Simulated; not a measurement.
# How long does CCSD(T) take for CH6GaNOSi?

CH6GaNOSi has 11 atoms, and is taken here with a charge of +1 and with spin multiplicity 2. A run at the CCSD(T)/def2-TZVPP level (267 basis functions) took 39 s, on one NVIDIA H100 GPU and 2 threads of an AMD EPYC 7R13 (Zen 3). Every run below took under a minute.

Neighbour distances include: Ga–Si 2.43 Å, Si–O 1.65 Å, Si–N 1.75 Å, C–N 1.26 Å. Single points, run with an electronic-structure code. Settings: unrestricted.

| Method | Basis | Energy (hartree) | Correlation energy (hartree) | Wall time | Hardware | Notes |
| --- | --- | --- | --- | --- | --- | --- |
| PBE-D4 | def2-TZVPP (267 functions) | −2385.19877 | – | 15 s | 2 threads, AMD EPYC 7R13 (Zen 3) |  |
| r²SCAN-D4 | def2-TZVPP (267 functions) | −2385.70376 | – | 22 s | 2 threads, AMD EPYC 7R13 (Zen 3) |  |
| B3LYP-D4 | def2-TZVPP (267 functions) | −2385.91788 | – | 16 s | 2 threads, AMD EPYC 7R13 (Zen 3) |  |
| PBE0-D4 | def2-TZVPP (267 functions) | −2385.26176 | – | 17 s | 2 threads, AMD EPYC 7R13 (Zen 3) |  |
| ωB97M-V | def2-TZVPP (267 functions) | −2385.62749 | – | 46 s | 2 threads, AMD EPYC 7R13 (Zen 3) |  |
| B2PLYP | def2-TZVPP (267 functions) | −2385.20897 | – | 35 s | 2 threads, AMD EPYC 7R13 (Zen 3) | 17 frozen orbitals |
| MP2 | def2-QZVPP (510 functions) | −2383.92457 | −1.18773 | 16 s | 1 × NVIDIA H100 + 2 threads, AMD EPYC 7R13 (Zen 3) | 17 frozen orbitals |
| CCSD(T) | def2-TZVPP (267 functions) | −2383.66045 | −0.98171 | 39 s | 1 × NVIDIA H100 + 2 threads, AMD EPYC 7R13 (Zen 3) | 17 frozen orbitals |

No ratio to PBE-D4/def2-TZVPP is drawn for the higher levels, because of different hardware or settings or searches for a lower state.

The CCSD(T)/def2-TZVPP run was launched with `dft run in.yaml --threads 2 --pin off --events-out ev --progress --plain --max-ram 32768MiB --backend cuda --devices 0, --max-vram 18GiB`.

Each time is the wall time of a single run on a shared host, where other jobs can slow it. Other jobs may have used the GPU too. The program was a development build of December 2026, and later builds may differ in speed. Unless noted, its times include a search for a lower state from other starts. Results belong to these settings; their convergence is not shown here.
